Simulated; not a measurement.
# Ta36CuN60 at 3 levels of theory: results, times and hardware

The system is a supercell of composition Ta36CuN60 with a charge of +1 per cell. A run at the HSE06 level (97 atoms, 1×1×1 k mesh) took 2.0 min, on 8 threads of an Intel Xeon 6975P-C (Granite Rapids). Every run below took under five minutes.

Cell: 97 atoms, edges of 11.632, 10.924 and 10.235 Å, angles of 90°, 90° and 110.8°, 12.53 Å³ per atom. Single points with forces, computed with an electronic-structure code. Settings: no spin polarisation. Each one ran with 8 threads of an Intel Xeon 6975P-C (Granite Rapids).

| Method | Basis | k mesh | Gap (eV) | Largest force (eV/Å) | Wall time |
| --- | --- | --- | --- | --- | --- |
| PBEsol | PAW (an earlier set), 420 eV | 1×1×1 shifted | 1.53 | 0.245 | 17 s |
| r²SCAN | PAW (an earlier set), 500 eV | 1×1×1 | 1.38 | 0.234 | 13 s |
| HSE06 | PAW (an earlier set), 420 eV | 1×1×1 | 2.19 | 0.358 | 2.0 min |

No ratio to PBEsol is drawn for r²SCAN or HSE06, since the runs differ in settings.

The HSE06 run was launched with `dft run input.yaml --threads 8 --pin off --max-ram 19783MiB --backend cpu --events-out ev --progress --plain --runs-dir out`.

Times are wall-clock times, each measured once on a host shared with other jobs, which makes it rough. The program was a development build of December 2026, and later builds may differ in speed. Gaps lie between the cell's highest filled and lowest empty level on the k mesh. Results belong to these settings; their convergence is not shown here.
